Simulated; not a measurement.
The cost of calculations on Zr2

Zr2 has 2 atoms, and is taken here as neutral and with spin multiplicity 3, which need not be its ground state. A run at the CCSD(T)/def2-SVP level (62 basis functions) took 2.1 s, on 1 thread of an Intel Xeon Platinum 8259CL (Cascade Lake). Every run below took under five minutes.

Neighbour distances: Zr–Zr 2.23 Å. Single points, computed with an electronic-structure code. Settings: core potential.

Method          Basis                       Energy (hartree)  Correlation energy (hartree)  Wall time  Hardware                                             Notes
PBE             def2-TZVPP (112 functions)  −93.93987         –                             14 s       1 × NVIDIA H100 + 2 threads, AMD EPYC 7R13 (Zen 3)   unrestricted
r²SCAN          def2-TZVPP (112 functions)  −93.93793         –                             19 s       1 × NVIDIA H100 + 2 threads, AMD EPYC 7R13 (Zen 3)   unrestricted; also forces
HF              def2-TZVPP (112 functions)  −92.84767         –                             28 s       1 thread, AMD EPYC 7R13 (Zen 3)                      unrestricted
B3LYP           def2-TZVPP (112 functions)  −93.93143         –                             7.0 s      1 × NVIDIA H100 + 2 threads, AMD EPYC 7R13 (Zen 3)   unrestricted
PBE0            def2-TZVPP (112 functions)  −93.87237         –                             7.0 s      1 × NVIDIA H100 + 2 threads, AMD EPYC 7R13 (Zen 3)   unrestricted; also forces
ωB97M-V         def2-TZVPP (112 functions)  −93.70228         –                             25 s       1 × NVIDIA H100 + 2 threads, AMD EPYC 7R13 (Zen 3)   unrestricted; also forces
PBE-QIDH        def2-TZVPP (112 functions)  −93.56890         –                             8.5 s      1 × NVIDIA H100 + 2 threads, AMD EPYC 7R13 (Zen 3)   8 frozen orbitals; unrestricted
RPA@PBE         def2-TZVPP (112 functions)  −93.19675         −0.40377                      10 s       1 × NVIDIA H100 + 2 threads, AMD EPYC 7R13 (Zen 3)   8 frozen orbitals; unrestricted
MRCISD+Q(8,10)  def2-SVP (62 functions)     −93.02767         –                             74 s       1 thread, Intel Xeon Platinum 8259CL (Cascade Lake)  frozen core; restricted open-shell
CCSD(T)         def2-SVP (62 functions)     −93.01830         −0.21228                      2.1 s      1 thread, Intel Xeon Platinum 8259CL (Cascade Lake)  8 frozen orbitals; restricted open-shell; no search from other starts

No ratio to PBE/def2-TZVPP is drawn for the higher levels, because of different hardware or settings or searches for a lower state. ⟨S²⟩ of the unrestricted determinant reaches 3.31, against 2.00 for a pure spin state. The T1 diagnostic reaches 0.061, so coupled cluster is less dependable here than usual.

The CCSD(T)/def2-SVP run was launched with:
    dft run in.yaml --threads 1 --pin off --events-out ev --progress --plain --max-ram 2393MiB

Each time is the wall time of a single run on a shared host, where other jobs can slow it. Other jobs may have used the GPU too. The program was a development build of December 2026, and later builds may differ in speed. Unless noted, its times include a search for a lower state from other starts. Results belong to these settings; their convergence is not shown here.
